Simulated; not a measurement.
Timings for CH5BeNaSn: HF and r²SCAN

CH5BeNaSn (SMILES [CH3][SnH+][BeH-][Na]) has 9 atoms, and is taken here as neutral and with spin multiplicity 1. A run at the r²SCAN-D4/def2-SVP level (89 basis functions) needed 0.88 s, on 2 threads of an Intel Xeon 6975P-C (Granite Rapids). Every run below took under ten seconds.

Neighbour distances include: Sn–C 2.26 Å, Be–Sn 2.84 Å, Na–Be 2.40 Å, Sn–H 1.92 Å. Single points, computed with an electronic-structure code. Each run used 2 threads of an Intel Xeon 6975P-C (Granite Rapids).

Method     Basis                    Energy (hartree)  Wall time  Notes
r²SCAN-D4  def2-SVP (89 functions)  −432.27144        0.88 s     no search from other starts; core potential
HF         STO-3G (51 functions)    −6177.79005       0.28 s

No cost ratio is given, since the runs differ in settings.

The r²SCAN-D4/def2-SVP run was launched with:
    dft run input.yaml --threads 2 --pin off --max-ram 4350MiB --events-out events.jsonl --progress --plain --runs-dir runs

Each time is the wall time of a single run on a host shared with other jobs, which makes it rough. The times of the program are those of a development build of December 2026. Unless noted, its times include a search for a lower state from other starts. Results belong to these settings; their convergence is not shown here.
